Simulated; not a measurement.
# How long does r²SCAN take for C6H7FN?

C6H7FN (SMILES [NH3+]c1ccccc1F) has 15 atoms, and is taken here with a charge of +1 and with spin multiplicity 1. A run at the r²SCAN-D4/def2-SVP level (147 basis functions) finished in 1.8 s, on 4 threads of an Arm Neoverse V1.

Neighbour distances include: C–F 1.35 Å, C–N 1.48 Å, C–C 1.38 to 1.39 Å, N–H 1.03 Å. Single points, run with an electronic-structure code. Hardware for each run: 4 threads of an Arm Neoverse V1.
- r²SCAN-D4 (def2-SVP, 147 functions; no search from other starts): 1.8 s; energy −386.69588 hartree
- HF (STO-3G, 47 functions): 0.20 s; energy −380.09399 hartree

No cost ratio is given, since the runs differ in settings.

The r²SCAN-D4/def2-SVP run was launched with `dft run input.yaml --threads 4 --pin off --max-ram 7830MiB --events-out events.jsonl --progress --plain --runs-dir runs`.

Times are wall-clock times, each measured once on a host shared with other jobs, which makes it rough. The program was a development build of December 2026, and later builds may differ in speed. Unless noted, its times include a search for a lower state from other starts. The results hold for the settings shown, and need not be converged.
